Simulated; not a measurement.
# Ba5Se5: results and run times by method

Ba5Se5 has 10 atoms, and is taken here with a charge of +1 and with spin multiplicity 2. A run at the PBE0-D4/def2-SVP level (310 basis functions) took 57 s, on 6 threads of an Intel Xeon at 2.7 GHz, building on an earlier run. Every run below took under a minute.

Neighbour distances: Ba–Ba 4.30 to 5.18 Å, Ba–Se 2.90 to 3.35 Å. Single points, run with an electronic-structure code. Settings: def2-SVP (310 functions); unrestricted; no search from other starts; core potential; started from an earlier run. Each one ran with 6 threads of an Intel Xeon at 2.7 GHz.
- BLYP-D4: 25 s; energy −12134.24690 hartree
- PBE-D4 (also forces): 31 s; energy −12132.48099 hartree
- r²SCAN-D4: 55 s; energy −12134.22908 hartree
- PBE0-D4: 57 s; energy −12132.77274 hartree

No ratio to PBE-D4 is drawn for r²SCAN-D4 or PBE0-D4, since the runs differ in settings.

The PBE0-D4 run was launched with `dft run in.yaml --threads 6 --pin off --events-out ev --progress --plain --max-ram 7833MiB`.

Each time is the wall time of a single run on a shared host, where other jobs can slow it. The program was a development build of December 2026, and later builds may differ in speed. The results hold for the settings shown, and need not be converged.
